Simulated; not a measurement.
# The cost of calculations on SnH2Cl3F

SnH2Cl3F has 7 atoms, and is taken here as neutral and with spin multiplicity 1. A geometry optimisation at the B3LYP/def2-SVP level (104 basis functions) took 20 s, on 2 threads of an Arm Neoverse V2.

Neighbour distances at the start: Sn–Cl 2.34 to 2.40 Å, Sn–H 1.71 Å, F–H 0.93 Å. No bond of normal length joins SnHCl3 and HF, which come within 2.56 Å. Geometry optimisation, run with an electronic-structure code. Settings: def2-SVP (104 functions); core potential. B3LYP took 20 s on 2 threads of an Arm Neoverse V2. Result: energy −1695.65813 hartree, dipole 2.56 D.

Neighbour distances at the start: Sn–Cl 2.32 to 2.33 Å, Sn–H 1.73 Å, F–H 0.92 Å. No bond of normal length joins SnHCl3 and HF, which come within 1.87 Å. Geometry optimisation, run with an electronic-structure code. Settings: def2-SVP (104 functions); core potential. PBE0-D4 took 1.7 min on 2 threads of an Arm Neoverse V1. Result: energy −1695.01872 hartree, dipole 1.98 D.

The B3LYP run was launched with `dft run input.yaml --threads 2 --pin off --max-ram 3072MiB --backend cpu --events-out ev --progress --plain --runs-dir out`.

Each time is the wall time of a single run on a shared host, where other jobs can slow it. The program was a development build of December 2026, and later builds may differ in speed. Unless noted, its times include a search for a lower state from other starts. The results hold for the settings shown, and need not be converged.
